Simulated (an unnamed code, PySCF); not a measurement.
# What r²SCAN and CCSD(T) cost for C4H9BN2S

C4H9BN2S (SMILES CC(C)SB(N)C#N) has 17 atoms, and is taken here as neutral and with spin multiplicity 1. A run at the CCSD(T)/def2-SVP level (161 basis functions) took 56 s in the unnamed code, on 4 threads of an Arm Neoverse V1.

Neighbour distances include: C–S 1.87 Å, B–S 1.82 Å, C–N 1.17 Å, C–C 1.53 Å. Single points, run with the unnamed code. Each run used 4 threads of an Arm Neoverse V1.

| Method | Basis | Energy (hartree) | Correlation energy (hartree) | Wall time | Notes |
| --- | --- | --- | --- | --- | --- |
| MP2 | def2-TZVPP (385 functions) | −689.38425 | −1.35202 | 14 s | 12 frozen orbitals |
| CCSD(T) | def2-SVP (161 functions) | −688.77777 | −1.20837 | 56 s | 12 frozen orbitals |

No cost ratio is given, since the runs differ in settings.

Another geometry was used too. Neighbour distances include: C–S 1.85 Å, B–S 1.81 Å, C–N 1.15 Å, C–C 1.52 Å. NMR calculation with field gradients, run with PySCF 2.14.0 (with in-house routines). Settings: pcSseg-1 (188 functions); density fitting; PBE0. Result: mean C shielding 130.3 ppm, mean H shielding 29.27 ppm, HOMO–LUMO gap 6.05 eV.

Another geometry was used too. Neighbour distances include: C–S 1.85 Å, B–S 1.80 Å, C–N 1.15 Å, C–C 1.52 Å. Single point, run with the unnamed code. Settings: def2-SVP (161 functions); no search from other starts. r²SCAN-D4 took 2.4 s on 4 threads of an Arm Neoverse V1. Result: energy −689.92785 hartree.

The CCSD(T)/def2-SVP run was launched with `dft run input.yaml --threads 4 --pin off --max-ram 7830MiB --events-out events.jsonl --progress --plain --runs-dir runs`.

Each time is the wall time of a single run on a host shared with other jobs, which makes it rough. The times of the unnamed code are those of a development build of December 2026. Unless noted, its times include a search for a lower state from other starts. The results hold for the settings shown, and need not be converged.
